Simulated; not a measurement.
# Timings for ZrTi3C4: PBE, r²SCAN and more

The system is a crystal of composition ZrTi3C4. A run at the r²SCAN level (8 atoms, 12×8×6 k mesh) took 74 s, on 4 threads of an Arm Neoverse V1.

Cell: 8 atoms, space group Pmmm, edges of 3.138, 4.447 and 6.275 Å, angles of 90°, 10.95 Å³ per atom. Single points with forces and stress, computed with an electronic-structure code. Settings: no spin polarisation. Hardware for each run: 4 threads of an Arm Neoverse V1.
- LDA (plane waves to 420 eV with PAW; 12×8×6 mesh; also bands on a path, DOS, Bader charges, populations and fields on a grid): 44 s; no gap, pressure −11.8 GPa, largest force 0.030 eV/Å
- PBE (plane waves to 420 eV with PAW; 6×4×4 mesh): 3.1 s; no gap, pressure −0.1 GPa, largest force 0.034 eV/Å
- r²SCAN (plane waves to 500 eV with PAW; 12×8×6 mesh; also bands on a path, DOS, Bader charges, populations and fields on a grid): 74 s; no gap, pressure −0.6 GPa, largest force 0.025 eV/Å

No ratio to PBE is drawn for r²SCAN, since the runs differ in settings.

The r²SCAN run was launched with `dft run input.yaml --threads 4 --pin off --max-ram 8192MiB --backend cpu --events-out ev --progress --plain --runs-dir out`.

Each time is the wall time of a single run on a host shared with other jobs, which makes it rough. The program was a development build of December 2026, and later builds may differ in speed. Results belong to these settings; their convergence is not shown here.
